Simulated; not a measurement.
# What PBE and PBE0 cost for C17H9F6N3

C17H9F6N3 (SMILES FC(F)(F)c1ccc(-c2ccc(-c3ccc(C(F)(F)F)nc3)nc2)nc1) has 35 atoms, and is taken here as neutral and with spin multiplicity 1. A run at the PBE0-D4/def2-TZVP level (860 basis functions) needed 11 s, on one NVIDIA H100 GPU and 2 threads of an AMD EPYC 7R13 (Zen 3), building on an earlier run. Every run below took under a minute.

Neighbour distances: C–F 1.35 to 1.36 Å, C–N 1.33 to 1.35 Å, C–C 1.40 to 1.52 Å, C–H 1.10 Å. Single points, run with an electronic-structure code. Settings: def2-TZVP (860 functions); no search from other starts; density fitting; started from an earlier run. Each run used one NVIDIA H100 GPU and 2 threads of an AMD EPYC 7R13 (Zen 3).

| Method | Energy (hartree) | HOMO–LUMO gap (eV) | Dipole (D) | Wall time | Notes |
| --- | --- | --- | --- | --- | --- |
| PBE-D4 | −1415.62878 | 2.66 | – | 9.0 s |  |
| r²SCAN-D4 | −1416.46009 | 3.07 | 6.38 | 14 s | also forces |
| PBE0-D4 | −1415.65186 | 4.40 | – | 11 s |  |

No ratio to PBE-D4 is drawn for r²SCAN-D4 or PBE0-D4, because of different settings or a start from an earlier run.

The PBE0-D4 run was launched with `dft run in.yaml --threads 2 --pin off --events-out ev --progress --plain --max-ram 32768MiB --backend cuda --devices 0, --max-vram 18GiB`.

Times are wall-clock times, each measured once on a shared host, where other jobs can slow it. Other jobs may have used the GPU too. The program was a development build of December 2026, and later builds may differ in speed. Results belong to these settings; their convergence is not shown here.
